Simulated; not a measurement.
# C3H8Al at 2 levels of theory: results, times and hardware

C3H8Al (SMILES C[CH+][CH2][AlH2]) has 12 atoms, and is taken here with a charge of +1 and with spin multiplicity 1. A run at the r²SCAN-D4/def2-SVP level (100 basis functions) needed 3.3 s, on 1 thread of an Arm Neoverse V2. Every run below took under ten seconds.

Neighbour distances: Al–C 2.18 Å, C–C 1.37 to 1.46 Å, Al–H 1.53 Å, C–H 1.09 to 1.10 Å. Single points, computed with an electronic-structure code. Each one ran with 1 thread of an Arm Neoverse V2.
- r²SCAN-D4 (def2-SVP, 100 functions; no search from other starts): 3.3 s; energy −360.98710 hartree
- HF (STO-3G, 32 functions): 0.18 s; energy −355.68383 hartree

No ratio is drawn from the two times, since the runs differ in settings.

The r²SCAN-D4/def2-SVP run was launched with `dft run input.yaml --threads 1 --pin off --max-ram 2610MiB --events-out events.jsonl --progress --plain --runs-dir runs`.

Each time is the wall time of a single run on a host shared with other jobs, which makes it rough. The program was a development build of December 2026, and later builds may differ in speed. Unless noted, its times include a search for a lower state from other starts. The results hold for the settings shown, and need not be converged.
